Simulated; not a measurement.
How long does CCSD(T) take for C2H6Cl4MoO2?

C2H6Cl4MoO2 (SMILES C[O][Mo]([Cl])([Cl])([Cl])([Cl])[O]C) has 15 atoms, and is taken here as neutral and with spin multiplicity 1. A run at the CCSD(T)/def2-TZVPP level (432 basis functions) finished in 57 s, on one NVIDIA H100 GPU and 4 threads of an AMD EPYC 7R13 (Zen 3).

Neighbour distances: Mo–Cl 2.32 to 2.33 Å, Mo–O 1.81 Å, C–O 1.39 Å, C–H 1.09 to 1.10 Å. Single points, run with an electronic-structure code. Settings: core potential. Hardware for each run: one NVIDIA H100 GPU and 4 threads of an AMD EPYC 7R13 (Zen 3).

Method     Basis                       Energy (hartree)  Correlation energy (hartree)  HOMO–LUMO gap (eV)  Dipole (D)  Wall time  Notes
LDA        def2-TZVPP (432 functions)  −2131.81083       –                             2.07                –           3.0 s
BLYP-D4    def2-TZVPP (432 functions)  −2139.60271       –                             2.03                –           2.9 s
B97M-V     def2-TZVPP (432 functions)  −2139.13660       –                             2.35                –           4.5 s
r²SCAN-D4  def2-TZVPP (432 functions)  −2139.46192       –                             2.29                4.46        5.0 s      also forces
HSE06-D4   def2-TZVPP (432 functions)  −2138.72225       –                             3.09                –           4.7 s
LC-ωPBE    def2-TZVPP (432 functions)  −2138.96011       –                             8.34                –           3.1 s
PBE0-D4    def2-TZVPP (432 functions)  −2138.76494       –                             3.84                –           2.5 s
PBE-QIDH   def2-TZVPP (432 functions)  −2138.32257       –                             –                   –           4.7 s      24 frozen orbitals
MP2        def2-QZVPP (769 functions)  −2137.20669       −2.44342                      –                   –           11 s       24 frozen orbitals
RPA@PBE    def2-TZVPP (432 functions)  −2137.96117       −3.42018                      –                   –           7.0 s      24 frozen orbitals
CCSD(T)    def2-TZVPP (432 functions)  −2137.06400       −2.36983                      –                   –           57 s       24 frozen orbitals

No ratio to LDA/def2-TZVPP is drawn for the higher levels, because of different settings or a GPU on a shared host.

The CCSD(T)/def2-TZVPP run was launched with:
    dft run in.yaml --threads 4 --pin off --events-out ev --progress --plain --max-ram 46080MiB --backend cuda --devices 0, --max-vram 37GiB

Times are wall-clock times, each measured once on a host shared with other jobs, which makes it rough. Other jobs may have used the GPU too. The program was a development build of December 2026, and later builds may differ in speed. Unless noted, its times include a search for a lower state from other starts. The results hold for the settings shown, and need not be converged.
